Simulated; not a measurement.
# The cost of calculations on C4H10O2Si

C4H10O2Si (SMILES CC(C)(C)O[Si]O) has 17 atoms, and is taken here as neutral and with spin multiplicity 1. A run at the CCSD(T)/def2-TZVPP level (368 basis functions) finished in 19 s, on one NVIDIA H100 GPU and 2 threads of an AMD EPYC 7R13 (Zen 3).

Neighbour distances include: Si–O 1.65 Å, C–O 1.43 Å, C–C 1.52 Å, O–H 0.96 Å. Single points, computed with an electronic-structure code. Each one ran with one NVIDIA H100 GPU and 2 threads of an AMD EPYC 7R13 (Zen 3).

| Method | Basis | Energy (hartree) | Correlation energy (hartree) | HOMO–LUMO gap (eV) | Dipole (D) | Wall time | Notes |
| --- | --- | --- | --- | --- | --- | --- | --- |
| LDA | def2-TZVPP (368 functions) | −594.87540 | – | 3.82 | – | 14 s |  |
| revPBE-D4 | def2-TZVPP (368 functions) | −598.47315 | – | 3.88 | – | 9.5 s |  |
| B97M-V | def2-TZVPP (368 functions) | −598.48283 | – | 4.28 | – | 14 s |  |
| r²SCAN-D4 | def2-TZVPP (368 functions) | −598.39839 | – | 4.17 | 2.75 | 18 s | also forces |
| HSE06-D4 | def2-TZVPP (368 functions) | −598.10303 | – | 5.04 | – | 15 s |  |
| PBE0-D4 | def2-TZVPP (368 functions) | −598.12709 | – | 5.82 | – | 13 s |  |
| ωB97X-V | def2-TZVPP (368 functions) | −598.45526 | – | 10.19 | – | 14 s |  |
| B2PLYP | def2-TZVPP (368 functions) | −598.22944 | – | – | – | 16 s | 11 frozen orbitals |
| MP2 | def2-QZVPP (712 functions) | −597.55656 | −1.37184 | – | – | 19 s | 11 frozen orbitals |
| RPA@PBE | def2-TZVPP (368 functions) | −598.16470 | −2.08340 | – | – | 17 s | 11 frozen orbitals |
| CCSD(T) | def2-TZVPP (368 functions) | −597.54910 | −1.38823 | – | – | 19 s | 11 frozen orbitals |

No ratio to LDA/def2-TZVPP is drawn for the higher levels, because of different settings or a GPU on a shared host. A busy host probably lengthened several of these runs.

The CCSD(T)/def2-TZVPP run was launched with `dft run in.yaml --threads 2 --pin off --events-out ev --progress --plain --max-ram 32768MiB --backend cuda --devices 0, --max-vram 18GiB`.

Each time is the wall time of a single run on a shared host, where other jobs can slow it. Other jobs may have used the GPU too. The times of the program are those of a development build of December 2026. Unless noted, its times include a search for a lower state from other starts. The results hold for the settings shown, and need not be converged.
